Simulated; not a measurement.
# How long does r²SCAN take for InSiNH6?

InSiNH6 has 9 atoms, and is taken here as neutral and with spin multiplicity 1. A run at the r²SCAN-D4/def2-SVP level (88 basis functions) needed 1.6 s, on 2 threads of an Arm Neoverse V2. Every run below took under ten seconds.

Neighbour distances include: In–Si 2.85 Å, In–N 2.45 Å, Si–N 1.76 Å, In–H 1.69 to 1.70 Å. Single points, run with an electronic-structure code. Each one ran with 2 threads of an Arm Neoverse V2.
- r²SCAN-D4 (def2-SVP, 88 functions; no search from other starts; core potential): 1.6 s; energy −537.78764 hartree, HOMO–LUMO gap 2.88 eV
- HF (STO-3G, 47 functions): 0.36 s; energy −6025.66816 hartree

No cost ratio is given, since the runs differ in settings.

The r²SCAN-D4/def2-SVP run was launched with `dft run input.yaml --threads 2 --pin off --max-ram 4350MiB --events-out events.jsonl --progress --plain --runs-dir runs`.

Each time is the wall time of a single run on a shared host, where other jobs can slow it. The program was a development build of December 2026, and later builds may differ in speed. Unless noted, its times include a search for a lower state from other starts. Results belong to these settings; their convergence is not shown here.
